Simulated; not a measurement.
# What PBE and PBE0 cost for In12P12H30

In12P12H30 has 54 atoms, and is taken here with a charge of +1 and with spin multiplicity 2. A run at the PBE0-D4/def2-SVP level (678 basis functions) finished in 2.1 min, on one NVIDIA H100 GPU and 4 threads of an AMD EPYC 7R13 (Zen 3). Every run below took under five minutes.

Neighbour distances: In–P 2.53 to 2.68 Å, In–H 1.74 to 1.75 Å, P–H 1.43 Å. Single points, run with an electronic-structure code. Settings: def2-SVP (678 functions); unrestricted; no search from other starts; density fitting; core potential. Hardware for each run: one NVIDIA H100 GPU and 4 threads of an AMD EPYC 7R13 (Zen 3).

| Method | Energy (hartree) | Wall time | Notes |
| --- | --- | --- | --- |
| PBE-D4 | −6392.96946 | 34 s | started from an earlier run |
| PBE0-D4 | −6393.36869 | 2.1 min |  |

No ratio is drawn from the two times, since the runs differ in settings.

The PBE0-D4 run was launched with `dft run in.yaml --threads 4 --pin off --events-out ev --progress --plain --max-ram 66560MiB --backend cuda --devices 0, --max-vram 37GiB`.

Times are wall-clock times, each measured once on a host shared with other jobs, which makes it rough. Other jobs may have used the GPU too. The times of the program are those of a development build of December 2026. The results hold for the settings shown, and need not be converged.
